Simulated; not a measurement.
# Timings for VF3: PBE and r²SCAN

The system is a crystal of composition VF3. A run at the r²SCAN level (4 atoms, 14×14×14 k mesh) needed 1.8 min, on 1 thread of an AMD EPYC 9R45 (Zen 5). Every run below took under five minutes.

Cell: 4 atoms, space group Immm, edges of 5.395 Å, angles of 146.8°, 138.3° and 54.3°, 14.19 Å³ per atom. Single points with forces, stress and populations, run with an electronic-structure code. Settings: a 14×14×14 k mesh; spin-polarised. Each one ran with 1 thread of an AMD EPYC 9R45 (Zen 5).

| Method | Basis | Gap (eV) | Pressure (GPa) | Largest force (eV/Å) | Net moment (μB) | Wall time | Notes |
| --- | --- | --- | --- | --- | --- | --- | --- |
| PBE | PAW, 420 eV | none | 0.0 | 0.001 | 2.00 | 82 s | also bands on a path, DOS, Bader charges and fields on a grid |
| r²SCAN | PAW, 500 eV | none | −1.9 | 0.188 | 2.00 | 1.8 min |  |

No cost ratio is given, since the runs differ in settings.

The r²SCAN run was launched with `dft run input.yaml --threads 1 --pin off --max-ram 2560MiB --backend cpu --events-out ev --progress --plain --runs-dir out`.

Times are wall-clock times, each measured once on a host shared with other jobs, which makes it rough. The program was a development build of December 2026, and later builds may differ in speed. With spin, its times can include a search for a lower state. Some runs may not have reached the lowest state. The results hold for the settings shown, and need not be converged.
